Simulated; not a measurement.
# How long does CCSD(T) take for GaBNH7O?

GaBNH7O (SMILES NB[OH+][GaH3-]) has 11 atoms, and is taken here as neutral and with spin multiplicity 1. A run at the CCSD(T)/def2-SVP level (109 basis functions) needed 14 s, on 2 threads of an Intel Xeon at 2.7 GHz. Every run below took under a minute.

Neighbour distances include: Ga–O 2.19 Å, B–O 1.41 Å, B–N 1.39 Å, Ga–H 1.58 to 1.59 Å. Single points, run with an electronic-structure code. Each run used 2 threads of an Intel Xeon at 2.7 GHz.
- PBE0 (def2-TZVPD, 231 functions; also forces): 8.4 s; energy −2083.59422 hartree, HOMO–LUMO gap 7.21 eV, dipole 3.39 D
- MP2 (def2-TZVPP, 239 functions; 12 frozen orbitals): 8.4 s; energy −2082.28614 hartree, correlation energy −0.81136 hartree
- CCSD(T) (def2-SVP, 109 functions; 12 frozen orbitals): 14 s; energy −2081.76993 hartree, correlation energy −0.73010 hartree

No ratio to PBE0/def2-TZVPD is drawn for MP2/def2-TZVPP or CCSD(T)/def2-SVP, since the runs differ in settings.

Another geometry was used too. Neighbour distances include: Ga–O 2.07 Å, B–O 1.38 Å, B–N 1.38 Å, Ga–H 1.54 to 1.56 Å. Single point, computed with an electronic-structure code. Settings: def2-SVP (109 functions); no search from other starts. r²SCAN-D4 took 1.5 s on 2 threads of an Intel Xeon at 2.7 GHz. Result: energy −2083.49763 hartree.

The CCSD(T)/def2-SVP run was launched with `dft run input.yaml --threads 2 --pin off --max-ram 4350MiB --events-out events.jsonl --progress --plain --runs-dir runs`.

Times are wall-clock times, each measured once on a host shared with other jobs, which makes it rough. The times of the program are those of a development build of December 2026. Unless noted, its times include a search for a lower state from other starts. Results belong to these settings; their convergence is not shown here.
